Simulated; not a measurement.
# The cost of calculations on CHNSi2

CHNSi2 has 5 atoms, and is taken here as neutral and with spin multiplicity 1. A run at the CCSD(T)/def2-TZVPP level (160 basis functions) finished in 15 s, on 1 thread of an Intel Xeon 6975P-C (Granite Rapids). Every run below took under a minute.

Neighbour distances: Si–N 1.75 Å, Si–C 1.85 Å, C–N 1.73 Å, C–H 1.10 Å. Single points, computed with an electronic-structure code. Each one ran with 1 thread of an Intel Xeon 6975P-C (Granite Rapids).

| Method | Basis | Energy (hartree) | Correlation energy (hartree) | HOMO–LUMO gap (eV) | Dipole (D) | Wall time | Notes |
| --- | --- | --- | --- | --- | --- | --- | --- |
| PBE0 | def2-TZVPD (169 functions) | −672.04863 | – | 4.95 | 0.79 | 3.6 s | also forces |
| CCSD(T) | def2-TZVPP (160 functions) | −671.32100 | −0.61037 | – | – | 15 s | 12 frozen orbitals |

No ratio is drawn from the two times, since the runs differ in settings.

Another geometry was used too. Neighbour distances: Si–N 1.73 Å, Si–C 1.88 Å, C–N 1.62 Å, C–H 1.10 Å. Single point, computed with an electronic-structure code. Settings: def2-SVP (69 functions); no search from other starts. r²SCAN-D4 took 0.82 s on 1 thread of an Intel Xeon 6975P-C (Granite Rapids). Result: energy −671.97402 hartree, HOMO–LUMO gap 2.75 eV.

The CCSD(T)/def2-TZVPP run was launched with `dft run input.yaml --threads 1 --pin off --max-ram 2610MiB --events-out events.jsonl --progress --plain --runs-dir runs`.

Each time is the wall time of a single run on a host shared with other jobs, which makes it rough. The program was a development build of December 2026, and later builds may differ in speed. Unless noted, its times include a search for a lower state from other starts. Results belong to these settings; their convergence is not shown here.
